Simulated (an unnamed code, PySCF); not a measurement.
C4H6BrFO2 at 3 levels of theory: results, times and hardware

C4H6BrFO2 (SMILES COC1OCC1(F)Br) has 14 atoms, and is taken here as neutral and with spin multiplicity 1.

Neighbour distances include: C–Br 1.93 Å, C–F 1.35 Å, C–O 1.37 to 1.43 Å, C–C 1.53 Å. Single points, run with the unnamed code. Hardware for each run: 4 threads of an Arm Neoverse V1.

Method     Basis                     Energy (hartree)  Wall time  Notes
r²SCAN-D4  def2-SVP (160 functions)  −2979.59245       2.7 s      no search from other starts
HF         STO-3G (59 functions)     −2943.49521       0.30 s

No cost ratio is given, since the runs differ in settings.

Another geometry was used too. Neighbour distances include: C–Br 1.92 Å, C–F 1.35 Å, C–O 1.37 to 1.43 Å, C–C 1.53 Å. NMR calculation with field gradients, run with PySCF 2.14.0 (with in-house routines). Settings: pcSseg-1 (190 functions); density fitting; PBE0. Result: mean C shielding 92.6 ppm, mean H shielding 27.25 ppm, HOMO–LUMO gap 7.90 eV.

The r²SCAN-D4/def2-SVP run was launched with:
    dft run input.yaml --threads 4 --pin off --max-ram 7830MiB --events-out events.jsonl --progress --plain --runs-dir runs

Each time is the wall time of a single run on a shared host, where other jobs can slow it. The unnamed code was a development build of December 2026, and later builds may differ in speed. Unless noted, its times include a search for a lower state from other starts. Results belong to these settings; their convergence is not shown here.
